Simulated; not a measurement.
# How long does r²SCAN take for CH5ISnZn?

CH5ISnZn has 9 atoms, and is taken here as neutral and with spin multiplicity 1. A run at the r²SCAN-D4/def2-SVP level (122 basis functions) finished in 3.3 s, on 2 threads of an Arm Neoverse V1.

Neighbour distances include: Zn–I 2.42 Å, Zn–Sn 2.93 Å, Sn–C 2.25 Å, Zn–H 1.65 Å. Single points, computed with an electronic-structure code. Hardware for each run: 2 threads of an Arm Neoverse V1.

| Method | Basis | Energy (hartree) | Wall time | Notes |
| --- | --- | --- | --- | --- |
| r²SCAN-D4 | def2-SVP (122 functions) | −2332.40691 | 3.3 s | no search from other starts; core potential |
| HF | STO-3G (82 functions) | −14611.46079 | 33 s |  |

No ratio is drawn from the two times, since the runs differ in settings.

The r²SCAN-D4/def2-SVP run was launched with `dft run input.yaml --threads 2 --pin off --max-ram 4350MiB --events-out events.jsonl --progress --plain --runs-dir runs`.

Each time is the wall time of a single run on a shared host, where other jobs can slow it. The times of the program are those of a development build of December 2026. Unless noted, its times include a search for a lower state from other starts. Results belong to these settings; their convergence is not shown here.
